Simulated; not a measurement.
CH7B8N at 8 levels of theory: results, times and hardware

CH7B8N has 17 atoms, and is taken here with a charge of −2 and with spin multiplicity 1. A run at the RPA@PBE/def2-SVPD level (256 basis functions) took 9.0 s, on 4 threads of an Intel Xeon Platinum 8581C (Emerald Rapids), building on an earlier run. Every run below took under a minute.

Neighbour distances: C–N 1.17 Å, B–C 1.56 Å, B–B 1.62 to 1.89 Å, B–H 1.21 to 1.22 Å. Single points, run with an electronic-structure code. Settings: no search from other starts. Hardware for each run: 4 threads of an Intel Xeon Platinum 8581C (Emerald Rapids).

Method     Basis                       Energy (hartree)  Correlation energy (hartree)  HOMO–LUMO gap (eV)  Wall time  Notes
LDA        def2-TZVPD (433 functions)  −293.01369        –                             2.28                4.2 s      started from an earlier run
BLYP-D4    def2-TZVPD (433 functions)  −295.91548        –                             1.93                8.0 s      started from an earlier run
r²SCAN-D4  def2-TZVPD (433 functions)  −295.87449        –                             2.71                9.0 s      started from an earlier run
HF         STO-3G (57 functions)       −289.97954        –                             13.41               0.30 s
B3LYP-D4   def2-TZVPD (433 functions)  −296.09375        –                             3.00                13 s       started from an earlier run
PBE0-D4    def2-TZVPD (433 functions)  −295.68553        –                             3.32                12 s       started from an earlier run
MP2        def2-SVPD (256 functions)   −294.72624        −1.11792                      –                   6.0 s      10 frozen orbitals; started from an earlier run
RPA@PBE    def2-SVPD (256 functions)   −295.31834        −1.77246                      –                   9.0 s      10 frozen orbitals; started from an earlier run

No ratio to LDA/def2-TZVPD is drawn for the higher levels, because of different settings or a start from an earlier run. The highest filled level lies above zero in at least one run, where the extra charge is then held only by the finite basis.

The RPA@PBE/def2-SVPD run was launched with:
    dft run in.yaml --threads 4 --pin off --events-out ev --progress --plain --max-ram 4787MiB

Times are wall-clock times, each measured once on a shared host, where other jobs can slow it. The program was a development build of December 2026, and later builds may differ in speed. Results belong to these settings; their convergence is not shown here.
